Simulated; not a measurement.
# Timings for W18AsSe35: PBE, HSE06 and more

The system is a supercell of composition W18AsSe35 with a charge of −1 per cell. A run at the HSE06 level (54 atoms, 1×1×1 shifted k mesh) took 40 s, on one NVIDIA H100 GPU and 2 threads of an AMD EPYC 7R13 (Zen 3), building on an earlier run.

Cell: 54 atoms, edges of 9.750, 9.750 and 12.826 Å, angles of 90°, 90° and 120°, 19.55 Å³ per atom. Single points with forces, computed with an electronic-structure code. Settings: a 1×1×1 shifted k mesh; no spin polarisation. Hardware for each run: one NVIDIA H100 GPU and 2 threads of an AMD EPYC 7R13 (Zen 3).

| Method | Basis | Gap (eV) | Largest force (eV/Å) | Wall time | Notes |
| --- | --- | --- | --- | --- | --- |
| PBE | PAW (an earlier set), 550 eV | 1.41 | 0.003 | 8.7 s |  |
| r²SCAN | PAW (an earlier set), 500 eV | 1.56 | 0.492 | 4.9 s |  |
| HSE06 | PAW (an earlier set), 420 eV | – | 0.575 | 40 s | started from an earlier run; also populations and analysis of states |

No ratio to PBE is drawn for r²SCAN or HSE06, since the runs differ in settings. At one k point in this cell, the results of HSE06 may be off.

Each time is the wall time of a single run on a shared host, where other jobs can slow it. Other jobs may have used the GPU too. The program was a development build of December 2026, and later builds may differ in speed. Gaps lie between the cell's highest filled and lowest empty level on the k mesh. The 1×1×1 mesh is coarse, and a denser one would cost more. Results belong to these settings; their convergence is not shown here.
